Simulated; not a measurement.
Ga63GeO96: results and run times by method

The system is a supercell of composition Ga63GeO96. A run at the r²SCAN level (160 atoms, 1×1×1 shifted k mesh) needed 31 s, on one NVIDIA GB300 GPU and 8 threads of an Arm Neoverse V2. Every run below took under a minute.

Cell: 160 atoms, edges of 12.277, 12.189 and 11.621 Å, angles of 90°, 103.7° and 90°, 10.56 Å³ per atom. Single point with forces, populations and analysis of states, computed with an electronic-structure code. Settings: plane waves to 500 eV with PAW; a 1×1×1 shifted k mesh; spin-polarised; symmetry off. r²SCAN took 31 s on one NVIDIA GB300 GPU and 8 threads of an Arm Neoverse V2. Result: no gap, largest force 0.128 eV/Å.

Starting cell: 160 atoms, edges of 12.277, 12.189 and 11.621 Å, angles of 90°, 103.7° and 90°, 10.56 Å³ per atom. Its atoms' positions may differ from those above. Relaxation of the atoms, computed with an electronic-structure code. Further output: populations. Settings: plane waves to 420 eV with PAW; a 1×1×1 shifted k mesh; spin-polarised; symmetry off. PBEsol took 30 s on one NVIDIA GB300 GPU and 8 threads of an Arm Neoverse V2. Result: no gap.

The r²SCAN run was launched with:
    dft run in.yaml --threads 8 --pin off --max-ram 118750MiB --runs-dir r --events-out ev --progress --plain --backend cuda --devices 0,

Each time is the wall time of a single run on a shared host, where other jobs can slow it. Other jobs may have used the GPU too. The program was a development build of December 2026, and later builds may differ in speed. With spin, its times can include a search for a lower state. The 1×1×1 mesh is coarse, and a denser one would cost more. Some runs may not have reached the lowest state. Results belong to these settings; their convergence is not shown here.
